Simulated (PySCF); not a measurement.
# C2HAgO at 3 levels of theory: results, times and hardware

C2HAgO has 5 atoms, and is taken here as neutral and with spin multiplicity 1. A run at the B3LYP-D3(BJ)/ma-def2-TZVP level (155 basis functions) took 4.4 s in PySCF, on 1 thread of an Arm Neoverse V1. Every run below took under a minute.

Neighbour distances: Ag–C 2.06 Å, C–O 1.17 Å, C–C 1.30 Å, C–H 1.09 Å. Single points, run with PySCF 2.14.0 (with in-house routines). Settings: ma-def2-TZVP (155 functions); density fitting; core potential. Each run used 1 thread of an Arm Neoverse V1.
- BLYP-D3(BJ): 11 s; energy −298.99917 hartree, HOMO–LUMO gap 1.34 eV, dipole 4.15 D
- B3LYP-D3(BJ): 4.4 s; energy −299.10908 hartree, HOMO–LUMO gap 2.83 eV, dipole 4.76 D
- PBE0-D3(BJ): 4.4 s; energy −298.86974 hartree, HOMO–LUMO gap 3.32 eV, dipole 5.04 D

On like hardware and at like settings, B3LYP-D3(BJ) took about 0.42 times as long as BLYP-D3(BJ). A ratio under one can come from fewer iterations or a quieter host. No ratio to BLYP-D3(BJ) is drawn for PBE0-D3(BJ), because of possibly different loads on the hosts.

Each time is the wall time of a single run on a shared host, where other jobs can slow it. The results hold for the settings shown, and need not be converged.
